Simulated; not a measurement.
# The cost of calculations on SiNH2OF

SiNH2OF (SMILES F.N=[Si]=O) has 6 atoms, and is taken here as neutral and with spin multiplicity 1. A run at the r²SCAN-D4/def2-SVP level (70 basis functions) finished in 1.6 s, on 1 thread of an Arm Neoverse V1.

Neighbour distances: Si–O 1.49 Å, Si–N 1.61 Å, F–H 0.97 Å, N–H 1.01 Å. No bond of normal length joins HF and SiNHO, which come within 1.60 Å. Single points, computed with an electronic-structure code. Each one ran with 1 thread of an Arm Neoverse V1.
- r²SCAN-D4 (def2-SVP, 70 functions; no search from other starts): 1.6 s; energy −520.06804 hartree
- HF (STO-3G, 26 functions): 0.14 s; energy −512.17662 hartree

No ratio is drawn from the two times, since the runs differ in settings.

The r²SCAN-D4/def2-SVP run was launched with `dft run input.yaml --threads 1 --pin off --max-ram 2610MiB --events-out events.jsonl --progress --plain --runs-dir runs`.

Each time is the wall time of a single run on a shared host, where other jobs can slow it. The times of the program are those of a development build of December 2026. Unless noted, its times include a search for a lower state from other starts. Results belong to these settings; their convergence is not shown here.
